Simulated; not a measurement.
# CHAl at 12 levels of theory: results, times and hardware

CHAl has 3 atoms, and is taken here as neutral and with spin multiplicity 5, which need not be its ground state. A run at the full CI/6-31G level (24 basis functions) needed 3.8 s, on one NVIDIA H100 GPU and 1 thread of an AMD EPYC 7R13 (Zen 3). Every run below took under a minute.

Neighbour distances: Al–C 1.92 Å, Al–H 1.60 Å. Single points, computed with an electronic-structure code. Settings: 6-31G (24 functions); unrestricted. Each run used 1 thread of an Arm Neoverse V1.

| Method | Energy (hartree) | Correlation energy (hartree) | Dipole (D) | Wall time | Notes |
| --- | --- | --- | --- | --- | --- |
| PBE | −280.59188 | – | – | 2.3 s |  |
| r²SCAN | −280.74335 | – | 0.02 | 8.0 s | also forces |
| HF | −280.09596 | – | – | 0.84 s |  |
| B3LYP | −280.80052 | – | – | 1.9 s |  |
| BHLYP | −280.76142 | – | – | 2.1 s |  |
| r²SCANh | −280.74048 | – | – | 8.5 s |  |
| B2PLYP | −280.59945 | – | – | 2.5 s | 6 frozen orbitals |
| RPA@PBE | −280.22919 | −0.15030 | – | 3.0 s | 6 frozen orbitals |
| CCSD(T) | −280.16699 | −0.08372 | – | 0.48 s | 6 frozen orbitals; no search from other starts |
| CCSDT(Q) | −280.17187 | −0.07591 | – | 2.6 s | 6 frozen orbitals |
| CCSDTQ | −280.17190 | −0.07594 | – | 19 s | 6 frozen orbitals |

No ratio to PBE is drawn for the higher levels, because of different settings or searches for a lower state.

Another geometry was used too. Neighbour distances: Al–H 1.60 Å. No bond of normal length joins AlH and C, which come within 6.37 Å. The geometry need not be a minimum. Single point, run with an electronic-structure code. Settings: 6-31G (24 functions); restricted open-shell. full CI (6 frozen orbitals) took 3.8 s on one NVIDIA H100 GPU and 1 thread of an AMD EPYC 7R13 (Zen 3). Result: energy −280.12865 hartree.

The full CI run was launched with `dft run in.yaml --threads 1 --pin off --events-out ev --progress --plain --max-ram 16896MiB --backend cuda --devices 0, --max-vram 18GiB`.

Times are wall-clock times, each measured once on a shared host, where other jobs can slow it. Other jobs may have used the GPU too. The program was a development build of December 2026, and later builds may differ in speed. Unless noted, its times include a search for a lower state from other starts. Results belong to these settings; their convergence is not shown here.
